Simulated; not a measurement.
# What HF and r²SCAN cost for CH2OSn

CH2OSn (SMILES O=[CH][SnH]) has 5 atoms, and is taken here as neutral and with spin multiplicity 3, which need not be its ground state. A run at the r²SCAN-D4/def2-SVP level (64 basis functions) took 3.3 s, on 1 thread of an Arm Neoverse V1. Every run below took under ten seconds.

Neighbour distances: Sn–C 2.23 Å, C–O 1.21 Å, Sn–H 1.80 Å, C–H 1.09 Å. Single points, run with an electronic-structure code. Settings: unrestricted. Each one ran with 1 thread of an Arm Neoverse V1.

| Method | Basis | Energy (hartree) | Wall time | Notes |
| --- | --- | --- | --- | --- |
| r²SCAN-D4 | def2-SVP (64 functions) | −328.67542 | 3.3 s | no search from other starts; core potential |
| HF | STO-3G (39 functions) | −6075.59936 | 2.1 s |  |

No cost ratio is given, since the runs differ in settings. ⟨S²⟩ of the unrestricted determinant reaches 2.27, against 2.00 for a pure spin state.

The r²SCAN-D4/def2-SVP run was launched with `dft run input.yaml --threads 1 --pin off --max-ram 2610MiB --events-out events.jsonl --progress --plain --runs-dir runs`.

Times are wall-clock times, each measured once on a host shared with other jobs, which makes it rough. The times of the program are those of a development build of December 2026. Unless noted, its times include a search for a lower state from other starts. Results belong to these settings; their convergence is not shown here.
